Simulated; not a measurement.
# The cost of calculations on Be32Se31Cl

The system is a supercell of composition Be32Se31Cl with a charge of −1 per cell. A run at the HSE06 level (64 atoms, 1×1×1 shifted k mesh) finished in 18 s, on one NVIDIA GB200 GPU and 8 threads of an Arm Neoverse V2. Every run below took under a minute.

Cell: 64 atoms, edges of 10.258 Å, angles of 90°, 16.86 Å³ per atom. Single point with forces, populations and analysis of states, computed with an electronic-structure code. Settings: plane waves to 420 eV with PAW; a 1×1×1 shifted k mesh; no spin polarisation; symmetry off. HSE06 took 18 s on one NVIDIA GB200 GPU and 8 threads of an Arm Neoverse V2. Result: gap 3.28 eV, largest force 0.153 eV/Å.

Starting cell: 64 atoms, edges of 10.258 Å, angles of 90°, 16.86 Å³ per atom. Its atoms' positions may differ from those above. Relaxation of the atoms, computed with an electronic-structure code. Further output: populations. Settings: plane waves to 420 eV with PAW; a 1×1×1 shifted k mesh; no spin polarisation; symmetry off. PBEsol took 12 s on one NVIDIA GB200 GPU and 8 threads of an Arm Neoverse V2. Result: gap 2.45 eV.

The HSE06 run was launched with `dft run in.yaml --threads 8 --pin off --max-ram 118750MiB --runs-dir r --events-out ev --progress --plain --backend cuda --devices 0, --max-vram 170GiB`.

Each time is the wall time of a single run on a host shared with other jobs, which makes it rough. Other jobs may have used the GPU too. The program was a development build of December 2026, and later builds may differ in speed. Gaps lie between the cell's highest filled and lowest empty level on the k mesh. Results belong to these settings; their convergence is not shown here.
